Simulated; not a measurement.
# YAlN2: results and run times by method

The system is a crystal of composition YAlN2. A run at the HSE06 level (4 atoms, 6×6×2 k mesh) took 11 s, on 4 threads of an Arm Neoverse V1. Every run below took under a minute.

Cell: 4 atoms, space group P3m1, edges of 3.466, 3.466 and 5.479 Å, angles of 90°, 90° and 120°, 14.25 Å³ per atom. Single points with forces and stress, run with an electronic-structure code. Settings: plane waves to 420 eV with PAW; no spin polarisation. Each one ran with 4 threads of an Arm Neoverse V1.

| Method | k mesh | Gap (eV) | Pressure (GPa) | Largest force (eV/Å) | Wall time | Notes |
| --- | --- | --- | --- | --- | --- | --- |
| PBE | 6×6×4 | 1.78 | 2.2 | 0.185 | 1.0 s | also fields on a grid |
| HSE06 | 6×6×2 | 2.86 | −0.8 | 0.141 | 11 s |  |

No ratio is drawn from the two times, since the runs differ in settings.

The HSE06 run was launched with `dft run input.yaml --threads 4 --pin off --max-ram 3686MiB --backend cpu --events-out ev --progress --plain --runs-dir out`.

Each time is the wall time of a single run on a host shared with other jobs, which makes it rough. The times of the program are those of a development build of December 2026. Gaps are read on the k mesh, which can miss the band edges. The results hold for the settings shown, and need not be converged.
